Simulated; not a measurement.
# Timings for Si2NHClF2: HF and r²SCAN

Si2NHClF2 has 7 atoms, and is taken here with a charge of +1 and with spin multiplicity 1. A run at the r²SCAN-D4/def2-SVP level (101 basis functions) finished in 2.9 s, on 1 thread of an Intel Xeon Platinum 8259CL (Cascade Lake). Every run below took under ten seconds.

Neighbour distances: Si–Cl 1.98 Å, Si–F 1.55 Å, Si–N 1.57 to 1.96 Å, F–H 0.94 Å. No bond of normal length joins Si2NClF and HF, which come within 2.86 Å. Single points, run with an electronic-structure code. Each run used 1 thread of an Intel Xeon Platinum 8259CL (Cascade Lake).

| Method | Basis | Energy (hartree) | HOMO–LUMO gap (eV) | Wall time | Notes |
| --- | --- | --- | --- | --- | --- |
| r²SCAN-D4 | def2-SVP (101 functions) | −1293.21343 | 1.82 | 2.9 s | no search from other starts |
| HF | STO-3G (43 functions) | −1275.90200 | – | 0.46 s |  |

No ratio is drawn from the two times, since the runs differ in settings.

The r²SCAN-D4/def2-SVP run was launched with `dft run input.yaml --threads 1 --pin off --max-ram 2610MiB --events-out events.jsonl --progress --plain --runs-dir runs`.

Each time is the wall time of a single run on a shared host, where other jobs can slow it. The program was a development build of December 2026, and later builds may differ in speed. Unless noted, its times include a search for a lower state from other starts. The results hold for the settings shown, and need not be converged.
